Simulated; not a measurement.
Cu3InO3 at 2 levels of theory: results, times and hardware

The system is a crystal of composition Cu3InO3. A run at the r²SCAN level (14 atoms, 6×6×6 k mesh) finished in 72 s, on 1 thread of an Intel Xeon Platinum 8259CL (Cascade Lake). Every run below took under five minutes.

Cell: 14 atoms, space group R-3c, edges of 6.263 Å, angles of 61.4°, 12.80 Å³ per atom. Single points with forces and stress, computed with an electronic-structure code. Settings: a 6×6×6 k mesh; no spin polarisation. Each run used 1 thread of an Intel Xeon Platinum 8259CL (Cascade Lake).

Method  Basis        Gap (eV)  Pressure (GPa)  Largest force (eV/Å)  Wall time
PBE     PAW, 420 eV  none      0.1             0.003                 42 s
r²SCAN  PAW, 500 eV  none      −5.5            0.036                 72 s

No cost ratio is given, since the runs differ in settings.

The r²SCAN run was launched with:
    dft run input.yaml --threads 1 --pin off --max-ram 2560MiB --backend cpu --events-out ev --progress --plain --runs-dir out

Times are wall-clock times, each measured once on a host shared with other jobs, which makes it rough. The times of the program are those of a development build of December 2026. Results belong to these settings; their convergence is not shown here.
